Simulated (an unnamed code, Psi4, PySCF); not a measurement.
What PBE and CCSDTQ cost for GeH4

GeH4 has 5 atoms, and is taken here as neutral and with spin multiplicity 3, which need not be its ground state. A run at the CCSDTQ/cc-pVDZ level (47 basis functions) took 21 s in the unnamed code, on one NVIDIA H100 GPU and 5 threads of an AMD EPYC 7R13 (Zen 3). Every run below took under five minutes.

Neighbour distances: Ge–H 1.53 Å. Single points, computed with the unnamed code. Settings: unrestricted.

Method    Basis                   Energy (hartree)  Correlation energy (hartree)  Dipole (D)  Wall time  Hardware                                            Notes
LDA       cc-pVDZ (47 functions)  −2075.83729       –                             –           11 s       1 thread, AMD EPYC 7R13 (Zen 3)
PBE       cc-pVDZ (47 functions)  −2078.72289       –                             –           23 s       1 thread, AMD EPYC 7R13 (Zen 3)
r²SCAN    6-31G (37 functions)    −2078.67785       –                             2.36        49 s       1 thread, AMD EPYC 7R43 (Zen 3)                     also forces
HF        cc-pVDZ (47 functions)  −2077.33286       –                             –           4.3 s      1 thread, AMD EPYC 7R13 (Zen 3)
B3LYP     cc-pVDZ (47 functions)  −2079.09612       –                             –           11 s       1 thread, AMD EPYC 7R13 (Zen 3)
PBE0      6-31G (37 functions)    −2078.43369       –                             2.37        6.0 s      1 thread, AMD EPYC 7R43 (Zen 3)                     also forces
ωB97X-V   cc-pVDZ (47 functions)  −2078.83847       –                             –           19 s       1 thread, AMD EPYC 7R13 (Zen 3)
B2PLYP    cc-pVDZ (47 functions)  −2078.60739       –                             –           7.6 s      1 thread, AMD EPYC 7R13 (Zen 3)                     14 frozen orbitals
MP2       STO-3G (22 functions)   −2053.66811       −0.03719                      –           0.21 s     1 thread, AMD EPYC 7R43 (Zen 3)                     no frozen orbitals; no search from other starts
RPA@PBE   cc-pVDZ (47 functions)  −2077.55073       −0.24384                      –           21 s       1 thread, AMD EPYC 7R13 (Zen 3)                     14 frozen orbitals
CCSD(T)   6-31G (37 functions)    −2077.07439       −0.08012                      –           26 s       1 thread, AMD EPYC 7R43 (Zen 3)                     14 frozen orbitals; also forces
CCSDT(Q)  cc-pVDZ (47 functions)  −2077.46880       −0.13593                      –           78 s       1 thread, AMD EPYC 7R13 (Zen 3)                     14 frozen orbitals
CCSDTQ    cc-pVDZ (47 functions)  −2077.46905       −0.13618                      –           21 s       1 × NVIDIA H100 + 5 threads, AMD EPYC 7R13 (Zen 3)  14 frozen orbitals

No ratio to PBE/cc-pVDZ is drawn for the higher levels, because of different hardware or settings or searches for a lower state. A busy host probably lengthened several of these runs.

Neighbour distances: Ge–H 1.53 Å. Single points, computed with Psi4 1.11. Settings: def2-TZVP (72 functions); unrestricted.

Method      Energy (hartree)  Correlation energy (hartree)  Dipole (D)  Hardware                                        Notes
PBE         −2078.76509       –                             0.61        1 thread, Intel Xeon Platinum 8375C (Ice Lake)  also forces
r²SCAN      −2079.06749       –                             0.11        1 thread, Intel Xeon Platinum 8375C (Ice Lake)  also forces
HF          −2077.37250       –                             0.92        1 thread, AMD EPYC 7R43 (Zen 3)                 also forces
HSE06       −2078.81235       –                             0.70        1 thread, AMD EPYC 7R43 (Zen 3)
DSD-PBEP86  −2078.24791       –                             –           1 thread, AMD EPYC 7R43 (Zen 3)                 9 frozen orbitals; density fitting for correlation
MP2         −2077.63091       −0.25841                      –           1 thread, AMD EPYC 7R43 (Zen 3)                 9 frozen orbitals
MP3         −2077.63847       −0.26598                      –           1 thread, AMD EPYC 7R43 (Zen 3)                 9 frozen orbitals
CCSD(T)     −2077.65985       −0.28735                      –           1 thread, AMD EPYC 7R43 (Zen 3)                 9 frozen orbitals

MP2 gives 90 % of the correlation energy of CCSD(T).

The geometry is the same as just above. Single points, computed with the unnamed code. Settings: unrestricted. Each one ran with 1 thread of an Arm Neoverse V1.

Method   Basis                     Energy (hartree)  Wall time  Notes
PBE      def2-TZVP (72 functions)  −2078.76510       26 s
full CI  STO-3G (22 functions)     −2053.70088       6.0 s      9 frozen orbitals

No ratio is drawn from the two times, since the runs differ in settings.

The geometry is the same as just above. Single points, run with PySCF 2.14.0. Settings: def2-TZVP (72 functions); unrestricted. Hardware for each run: 1 thread of an Intel Xeon Platinum 8488C (Sapphire Rapids).

Method   Energy (hartree)  Correlation energy (hartree)  Dipole (D)  Notes
PBE      −2078.76509       –                             0.61
r²SCAN   −2079.07515       –                             0.69
PBE0     −2078.81764       –                             0.73
B2PLYP   −2078.69814       –                             –           9 frozen orbitals
CCSD(T)  −2077.65985       −0.28735                      –           9 frozen orbitals

The CCSDTQ/cc-pVDZ run was launched with:
    dft run in.yaml --threads 5 --pin off --events-out ev --progress --plain --max-ram 82944MiB --backend cuda --devices 0, --max-vram 75GiB

Each time is the wall time of a single run on a shared host, where other jobs can slow it. The times of the unnamed code are those of a development build of December 2026. Unless noted, its times include a search for a lower state from other starts. The results hold for the settings shown, and need not be converged.
